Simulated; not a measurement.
# What r²SCAN and PBE0 cost for CH8AlN2

CH8AlN2 (SMILES [CH3][Al]([NH2])[NH3+]) has 12 atoms, and is taken here with a charge of +1 and with spin multiplicity 3, which need not be its ground state. A run at the PBE0/def2-TZVPD level (226 basis functions) finished in 30 s, on 2 threads of an Intel Xeon 6975P-C (Granite Rapids). Every run below took under a minute.

Neighbour distances: Al–N 1.75 to 2.00 Å, Al–C 1.92 Å, N–H 1.02 to 1.03 Å, C–H 1.10 Å. Single point, run with an electronic-structure code. Settings: def2-TZVPD (226 functions); unrestricted. PBE0 took 30 s on 2 threads of an Intel Xeon 6975P-C (Granite Rapids). Result: energy −394.27883 hartree.

Another geometry was used too. Neighbour distances: Al–N 1.76 to 2.07 Å, Al–C 1.96 Å, N–H 1.02 Å, C–H 1.09 to 1.10 Å. Single point, run with an electronic-structure code. Settings: def2-SVP (100 functions); unrestricted; no search from other starts. r²SCAN-D4 took 1.6 s on 2 threads of an Intel Xeon 6975P-C (Granite Rapids). Result: energy −394.22174 hartree.

The PBE0/def2-TZVPD run was launched with `dft run input.yaml --threads 2 --pin off --max-ram 4350MiB --events-out events.jsonl --progress --plain --runs-dir runs`.

Times are wall-clock times, each measured once on a host shared with other jobs, which makes it rough. The program was a development build of December 2026, and later builds may differ in speed. Unless noted, its times include a search for a lower state from other starts. The results hold for the settings shown, and need not be converged.
